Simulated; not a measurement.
# C4H11NSi2 at 3 levels of theory: results, times and hardware

C4H11NSi2 (SMILES C=C1CN([SiH2]C)[SiH2]1) has 18 atoms, and is taken here as neutral and with spin multiplicity 1. A run at the CCSD(T)/def2-SVP level (161 basis functions) finished in 44 s, on 4 threads of an Arm Neoverse V1. Every run below took under a minute.

Neighbour distances include: Si–N 1.74 to 1.76 Å, Si–C 1.88 Å, C–N 1.49 Å, C–C 1.33 to 1.53 Å. Single points, run with an electronic-structure code. Each one ran with 4 threads of an Arm Neoverse V1.
- MP2 (def2-TZVPP, 393 functions; 15 frozen orbitals): 14 s; energy −791.41549 hartree, correlation energy −1.11346 hartree
- CCSD(T) (def2-SVP, 161 functions; 15 frozen orbitals): 44 s; energy −790.87688 hartree, correlation energy −1.01961 hartree

No ratio is drawn from the two times, since the runs differ in settings.

Another geometry was used too. Neighbour distances include: Si–N 1.72 to 1.75 Å, Si–C 1.89 Å, C–N 1.46 Å, C–C 1.32 to 1.50 Å. Single point, computed with an electronic-structure code. Settings: def2-SVP (161 functions); no search from other starts. r²SCAN-D4 took 2.7 s on 4 threads of an Arm Neoverse V1. Result: energy −792.25399 hartree.

The CCSD(T)/def2-SVP run was launched with `dft run input.yaml --threads 4 --pin off --max-ram 7830MiB --events-out events.jsonl --progress --plain --runs-dir runs`.

Each time is the wall time of a single run on a shared host, where other jobs can slow it. The program was a development build of December 2026, and later builds may differ in speed. Unless noted, its times include a search for a lower state from other starts. The results hold for the settings shown, and need not be converged.
